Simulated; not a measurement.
# The cost of calculations on SnC3

The system is a crystal of composition SnC3. A run at the HSE06 level (4 atoms, 6×6×6 k mesh) needed 94 s, on 2 threads of an Arm Neoverse V2.

Cell: 4 atoms, space group R3m, edges of 5.479 Å, angles of 33.2°, 11.00 Å³ per atom. Single points with forces and stress, run with an electronic-structure code. Settings: no spin polarisation.

| Method | Basis | k mesh | Gap (eV) | Pressure (GPa) | Largest force (eV/Å) | Wall time | Hardware | Notes |
| --- | --- | --- | --- | --- | --- | --- | --- | --- |
| PBE | PAW, 420 eV | 10×10×10 | none | 2.7 | 0.262 | 5.6 s | 2 threads, Arm Neoverse V2 | also bands on a path |
| r²SCAN | PAW, 500 eV | 6×6×6 | none | −0.1 | 0.041 | 3.9 s | 4 threads, Arm Neoverse N1 |  |
| HSE06 | PAW, 420 eV | 6×6×6 | 0.60 | −4.0 | 0.307 | 94 s | 2 threads, Arm Neoverse V2 | also bands on a path |

No ratio to PBE is drawn for r²SCAN or HSE06, since the runs differ in hardware or settings.

Starting cell: 4 atoms, space group R3m, edges of 5.513 Å, angles of 33.1°, 11.13 Å³ per atom. Relaxation of cell and atoms, computed with an electronic-structure code. Further output: fields on a grid. Settings: plane waves to 500 eV with PAW; an 8×8×8 k mesh; no spin polarisation. r²SCAN took 37 s on 2 threads of an Arm Neoverse V2. Result: relaxed volume 11.00 Å³/atom, no gap.

The HSE06 run was launched with `dft run input.yaml --threads 2 --pin off --max-ram 2211MiB --backend cpu --events-out ev --progress --plain --runs-dir out`.

Each time is the wall time of a single run on a host shared with other jobs, which makes it rough. The program was a development build of December 2026, and later builds may differ in speed. Gaps are read on the k mesh, which can miss the band edges. Results belong to these settings; their convergence is not shown here.
